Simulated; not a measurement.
# Timings for C3H8BN: PBE, CCSD(T) and more

C3H8BN has 13 atoms, and is taken here as neutral and with spin multiplicity 1. A run at the CCSD(T)/def2-TZVPP level (267 basis functions) needed 3.1 min, on 4 threads of an Arm Neoverse V1. Every run below took under five minutes.

Neighbour distances include: C–N 1.32 Å, C–C 1.45 Å, B–C 1.49 to 1.65 Å, N–H 1.00 to 1.01 Å. Single points, run with an electronic-structure code. Each one ran with 4 threads of an Arm Neoverse V1.

| Method | Basis | Energy (hartree) | Correlation energy (hartree) | HOMO–LUMO gap (eV) | Dipole (D) | Wall time | Notes |
| --- | --- | --- | --- | --- | --- | --- | --- |
| PBE-D4 | def2-TZVPP (267 functions) | −198.51051 | – | 3.20 | 3.90 | 3.0 s | also forces |
| r²SCAN-D4 | def2-TZVPP (267 functions) | −198.65381 | – | 3.49 | 3.96 | 6.0 s | also forces |
| PBE0-D4 | def2-TZVPP (267 functions) | −198.53274 | – | 5.00 | – | 3.4 s |  |
| ωB97M-V | def2-TZVPP (267 functions) | −198.66538 | – | 9.01 | 4.31 | 11 s | also forces |
| ωB97X-V | def2-TZVPP (267 functions) | −198.70808 | – | 9.17 | – | 8.0 s |  |
| B2PLYP | def2-TZVPP (267 functions) | −198.58456 | – | – | – | 6.0 s | 5 frozen orbitals |
| MP2 | def2-QZVPP (525 functions) | −198.30771 | −0.88991 | – | – | 27 s | 5 frozen orbitals |
| CCSD(T) | def2-TZVPP (267 functions) | −198.32390 | −0.91535 | – | – | 3.1 min | 5 frozen orbitals |

At the same numerical settings on the same kind of machine, r²SCAN-D4/def2-TZVPP took about 2.0 times as long as PBE-D4/def2-TZVPP, and ωB97M-V/def2-TZVPP about 3.7 times. No ratio to PBE-D4/def2-TZVPP is drawn for the other higher levels, since the runs differ in settings.

The CCSD(T)/def2-TZVPP run was launched with `dft run in.yaml --threads 4 --pin off --events-out ev --progress --plain --max-ram 10444MiB`.

Times are wall-clock times, each measured once on a shared host, where other jobs can slow it. The program was a development build of December 2026, and later builds may differ in speed. Unless noted, its times include a search for a lower state from other starts. The results hold for the settings shown, and need not be converged.
